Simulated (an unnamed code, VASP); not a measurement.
# CdSe2: results and run times by method

The system is a crystal of composition CdSe2. A relaxation of cell and atoms at the r²SCAN+rVV10 level (6 atoms, 6×6×6 k mesh) finished in 5.4 min in the unnamed code, on 2 threads of an Intel Xeon at 2.5 GHz (Skylake/Cascade Lake).

Starting cell: 6 atoms, space group I-42d, edges of 5.715 Å, angles of 121°, 121° and 88.2°, 21.65 Å³ per atom. Relaxation of cell and atoms, computed with the unnamed code. Settings: plane waves to 500 eV with PAW; a 6×6×6 k mesh; no spin polarisation. r²SCAN+rVV10 took 5.4 min on 2 threads of an Intel Xeon at 2.5 GHz (Skylake/Cascade Lake). Result: relaxed volume 22.39 Å³/atom, no gap.

The cell is the same as at the start above. Single point with forces and stress, run with VASP 6.6.1. Settings: plane waves to 520 eV with PAW (Cd, Se); a 6×6×6 k mesh; no spin polarisation; PBEsol. Result: no gap, pressure 0.3 GPa, largest force 0.034 eV/Å.

The r²SCAN+rVV10 run was launched with `dft run input.yaml --threads 2 --pin off --max-ram 2211MiB --backend cpu --events-out ev --progress --plain --runs-dir out`.

Each time is the wall time of a single run on a shared host, where other jobs can slow it. The unnamed code was a development build of December 2026, and later builds may differ in speed. The results hold for the settings shown, and need not be converged.
